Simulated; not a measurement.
Mg3H6: results and run times by method

Mg3H6 has 9 atoms, and is taken here as neutral and with spin multiplicity 3, which need not be its ground state. A run at the PBE0-D4/def2-TZVP level (132 basis functions) needed 2.9 s, on 4 threads of an Arm Neoverse V2.

Neighbour distances: Mg–Mg 2.62 to 3.15 Å, Mg–H 1.70 to 2.01 Å. Single points, run with an electronic-structure code. Settings: def2-TZVP (132 functions); unrestricted; no search from other starts. Hardware for each run: 4 threads of an Arm Neoverse V2.

Method     Energy (hartree)  Wall time  Notes
PBE-D4     −603.25945        3.3 s      started from an earlier run
r²SCAN-D4  −603.55938        4.1 s      started from an earlier run
PBE0-D4    −603.30608        2.9 s

No ratio to PBE-D4 is drawn for r²SCAN-D4 or PBE0-D4, because of different settings or a start from an earlier run.

The PBE0-D4 run was launched with:
    dft run in.yaml --threads 4 --pin off --events-out ev --progress --plain --max-ram 3916MiB

Times are wall-clock times, each measured once on a shared host, where other jobs can slow it. The program was a development build of December 2026, and later builds may differ in speed. The results hold for the settings shown, and need not be converged.
